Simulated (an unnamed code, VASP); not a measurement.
PtAgBr5 at 2 levels of theory: results, times and hardware

The system is a crystal of composition PtAgBr5. A relaxation of cell and atoms at the r²SCAN+rVV10 level (7 atoms, 6×6×6 k mesh) finished in 3.6 h in VASP, with 1 MPI rank on an Intel Xeon.

Starting cell: 7 atoms, space group Immm, edges of 7.247 Å, angles of 142.5°, 110° and 82.3°, 30.25 Å³ per atom. Relaxation of cell and atoms, run with VASP 6.6.1. Settings: plane waves to 550 eV with PAW (Ag, Br, Pt); a 6×6×6 k mesh; no spin polarisation. r²SCAN+rVV10 took 3.6 h with 1 MPI rank on an Intel Xeon. Result: relaxed volume 30.64 Å³/atom, no gap.

The time of r²SCAN+rVV10 includes a first relaxation with PBE, which took 93 min.

Starting cell: 7 atoms, space group Immm, edges of 7.065 Å, angles of 139.3°, 106.4° and 87.7°, 30.29 Å³ per atom. Relaxation of cell and atoms, run with the unnamed code. Further output: fields on a grid. Settings: plane waves to 420 eV with PAW; a 6×6×6 k mesh; no spin polarisation; PBEsol. Result: relaxed volume 30.25 Å³/atom, no gap.

Each step of the r²SCAN+rVV10 run was launched with:
    mpirun -np 1 vasp_std > vasp.out

Each time is the wall time of a single run on a host shared with other jobs, which makes it rough. Results belong to these settings; their convergence is not shown here.
